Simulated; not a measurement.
What PBE and PBE0 cost for C24H18O8S6

C24H18O8S6 has 56 atoms, and is taken here with a charge of −1 and with spin multiplicity 2. A run at the PBE0-D4/def2-SVP level (646 basis functions) took 21 s, on one NVIDIA H100 GPU and 2 threads of an AMD EPYC 7R13 (Zen 3). Every run below took under a minute.

Neighbour distances include: C–S 1.75 to 1.76 Å, C–O 1.36 to 1.43 Å, C–C 1.39 to 1.52 Å, S–H 1.37 Å. Single points, computed with an electronic-structure code. Settings: def2-SVP (646 functions); unrestricted; no search from other starts; density fitting. Each run used one NVIDIA H100 GPU and 2 threads of an AMD EPYC 7R13 (Zen 3).

Method   Energy (hartree)  Wall time  Notes
PBE-D4   −3911.73957       17 s       started from an earlier run
PBE0-D4  −3911.95967       21 s

No ratio is drawn from the two times, since the runs differ in settings. The highest filled level lies above zero in at least one run, where the extra charge is then held only by the finite basis. A busy host probably lengthened the run of PBE0-D4.

The PBE0-D4 run was launched with:
    dft run in.yaml --threads 2 --pin off --events-out ev --progress --plain --max-ram 32768MiB --backend cuda --devices 0, --max-vram 18GiB

Each time is the wall time of a single run on a shared host, where other jobs can slow it. Other jobs may have used the GPU too. The program was a development build of December 2026, and later builds may differ in speed. Results belong to these settings; their convergence is not shown here.
